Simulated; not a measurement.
Si3H3OF: results and run times by method

Si3H3OF (SMILES F[SiH]1[O+]=[Si-][SiH2]1) has 8 atoms, and is taken here as neutral and with spin multiplicity 3, which need not be its ground state. A run at the PBE0/def2-TZVPD level (236 basis functions) needed 14 s, on 1 thread of an Intel Xeon 6975P-C (Granite Rapids). Every run below took under a minute.

Neighbour distances: Si–Si 2.33 to 2.50 Å, Si–F 1.62 Å, Si–O 1.69 to 1.71 Å, Si–H 1.49 to 1.50 Å. Single point, computed with an electronic-structure code. Settings: def2-TZVPD (236 functions); unrestricted. PBE0 took 14 s on 1 thread of an Intel Xeon 6975P-C (Granite Rapids). Result: energy −1044.95697 hartree.

Another geometry was used too. Neighbour distances: Si–Si 2.31 to 2.41 Å, Si–F 1.62 Å, Si–O 1.64 to 1.68 Å, Si–H 1.45 to 1.49 Å. Single point, computed with an electronic-structure code. Settings: def2-SVP (97 functions); unrestricted; no search from other starts. r²SCAN-D4 took 3.3 s on 1 thread of an Intel Xeon 6975P-C (Granite Rapids). Result: energy −1044.79072 hartree.

The PBE0/def2-TZVPD run was launched with:
    dft run input.yaml --threads 1 --pin off --max-ram 2610MiB --events-out events.jsonl --progress --plain --runs-dir runs

Each time is the wall time of a single run on a host shared with other jobs, which makes it rough. The times of the program are those of a development build of December 2026. Unless noted, its times include a search for a lower state from other starts. Results belong to these settings; their convergence is not shown here.
